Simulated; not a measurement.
# LiLaTe2 at 2 levels of theory: results, times and hardware

The system is a crystal of composition LiLaTe2. A relaxation of cell and atoms at the r²SCAN+rVV10 level (8 atoms, 6×6×2 k mesh) took 63 s, on 4 threads of an Intel Xeon Platinum 8488C (Sapphire Rapids). Every run below took under five minutes.

Starting cell: 8 atoms, space group P4/nmm, edges of 4.440, 4.440 and 12.773 Å, angles of 90°, 31.47 Å³ per atom. Relaxation of cell and atoms, computed with an electronic-structure code. Settings: plane waves to 500 eV with PAW; a 6×6×2 k mesh; no spin polarisation. r²SCAN+rVV10 took 63 s on 4 threads of an Intel Xeon Platinum 8488C (Sapphire Rapids). Result: relaxed volume 32.84 Å³/atom, no gap.

Starting cell: 8 atoms, space group P4/nmm, edges of 4.478, 4.478 and 12.667 Å, angles of 90°, 31.76 Å³ per atom. Relaxation of cell and atoms, computed with an electronic-structure code. Further output: fields on a grid. Settings: plane waves to 420 eV with PAW; a 6×6×2 k mesh; no spin polarisation. PBEsol took 37 s on 4 threads of an Intel Xeon Platinum 8488C (Sapphire Rapids). Result: relaxed volume 31.47 Å³/atom, no gap.

The r²SCAN+rVV10 run was launched with `dft run input.yaml --threads 4 --pin off --max-ram 4608MiB --backend cpu --events-out ev --progress --plain --runs-dir out`.

Times are wall-clock times, each measured once on a shared host, where other jobs can slow it. The program was a development build of December 2026, and later builds may differ in speed. The results hold for the settings shown, and need not be converged.
